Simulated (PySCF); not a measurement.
# How long does PBE0 take for C4H10N2?

C4H10N2 has 16 atoms, and is taken here as neutral and with spin multiplicity 1. An NMR calculation at the PBE0/pcSseg-1 level (152 basis functions) took 14 s in PySCF, on 1 thread of an Arm Neoverse V2. Every run below took under a minute.

Neighbour distances include: N–N 1.39 Å, C–N 1.42 to 1.54 Å, C–C 1.40 to 1.55 Å, N–H 1.02 to 1.04 Å. No bond of normal length joins C4H7N2, H, H and H, which come within 1.44 Å. TDDFT calculation with polarisability, computed with PySCF 2.14.0 (with in-house routines). Settings: def2-SVPD (200 functions); density fitting. CAM-B3LYP (5 singlets and 2 triplets) took 22 s on 1 thread of an Arm Neoverse V2. Result: lowest singlet excitation 3.99 eV, HOMO–LUMO gap 7.15 eV.

The geometry is the same as above. NMR calculation with field gradients and a triplet excitation, run with PySCF 2.14.0 (with in-house routines). Settings: pcSseg-1 (152 functions); density fitting. PBE0 took 14 s on 1 thread of an Arm Neoverse V2. Result: mean C shielding 133.8 ppm, mean H shielding 26.76 ppm, HOMO–LUMO gap 4.71 eV.

Each time is the wall time of a single run on a host shared with other jobs, which makes it rough. The results hold for the settings shown, and need not be converged.
